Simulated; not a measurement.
# SnSiNH2F: results and run times by method

SnSiNH2F (SMILES N[Si](F)=[Sn]) has 6 atoms, and is taken here as neutral and with spin multiplicity 3, which need not be its ground state. A run at the CCSD(T)/def2-TZVP level (161 basis functions) took 3.8 min, on 2 threads of an AMD EPYC 7R43 (Zen 3).

Neighbour distances: Sn–Si 2.44 Å, Si–F 1.64 Å, Si–N 1.71 Å, N–H 1.00 to 1.01 Å. Single points, computed with an electronic-structure code. Settings: unrestricted. Hardware for each run: 2 threads of an AMD EPYC 7R43 (Zen 3).

| Method | Basis | Energy (hartree) | Wall time | Notes |
| --- | --- | --- | --- | --- |
| r²SCAN-D4 | def2-SVP (82 functions) | −659.41101 | 2.9 s | no search from other starts; core potential |
| HF | STO-3G (48 functions) | −6401.78894 | 0.79 s |  |

No cost ratio is given, since the runs differ in settings.

Another geometry was used too. Neighbour distances: Sn–Si 2.56 Å, Si–F 1.63 Å, Si–N 1.70 Å, N–H 1.01 to 1.02 Å. Single point, run with an electronic-structure code. Settings: def2-TZVP (161 functions); unrestricted; core potential. CCSD(T) (11 frozen orbitals) took 3.8 min on 2 threads of an AMD EPYC 7R43 (Zen 3). Result: energy −658.38145 hartree, correlation energy −0.88240 hartree.

The CCSD(T)/def2-TZVP run was launched with `dft run input.yaml --threads 2 --pin off --max-ram 4350MiB --events-out events.jsonl --progress --plain --runs-dir runs`.

Each time is the wall time of a single run on a shared host, where other jobs can slow it. The program was a development build of December 2026, and later builds may differ in speed. Unless noted, its times include a search for a lower state from other starts. The results hold for the settings shown, and need not be converged.
